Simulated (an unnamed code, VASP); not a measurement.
# What PBE and HSE06 cost for CdSi15C15

The system is a supercell of composition CdSi15C15 with a charge of −2 per cell. A run at the HSE06 level (31 atoms, 1×1×1 shifted k mesh) took 3.2 min in VASP, with 1 MPI rank on an Intel Xeon (Emerald Rapids).

Cell: 31 atoms, edges of 7.586 Å, angles of 109.5°, 10.84 Å³ per atom. Single points with forces, computed with the unnamed code. Settings: a 1×1×1 shifted k mesh; no spin polarisation. Hardware for each run: one NVIDIA H100 GPU and 2 threads of an AMD EPYC 7R13 (Zen 3).

| Method | Basis | Gap (eV) | Largest force (eV/Å) |
| --- | --- | --- | --- |
| LDA | PAW (an earlier set), 420 eV | 0.78 | 0.223 |
| PBE | PAW (an earlier set), 550 eV | 0.81 | 0.009 |
| r²SCAN | PAW (an earlier set), 500 eV | 0.98 | 0.124 |

No ratio to PBE is drawn for r²SCAN, since the runs differ in settings.

The cell is the same as above. Single points with forces and stress, run with VASP 6.6.1. Settings: plane waves to 520 eV with PAW (C, Cd, Si); a 1×1×1 shifted k mesh; no spin polarisation; symmetry off. Hardware for each run: 1 MPI rank on an Intel Xeon (Emerald Rapids).

| Method | Largest force (eV/Å) | Wall time | Notes |
| --- | --- | --- | --- |
| PBE | 0.081 | 52 s |  |
| HSE06 | 0.244 | 3.2 min | PRECFOCK = Fast |

On like hardware and at like settings, HSE06 took about 3.8 times as long as PBE. The time of HSE06 includes a first step with PBE, which took 48 s.

Each step of the HSE06 run was launched with `mpirun -np 1 vasp_std > vasp.out`.

Each time is the wall time of a single run on a shared host, where other jobs can slow it. Gaps lie between the cell's highest filled and lowest empty level on the k mesh. The 1×1×1 mesh is coarse, and a denser one would cost more. Results belong to these settings; their convergence is not shown here.
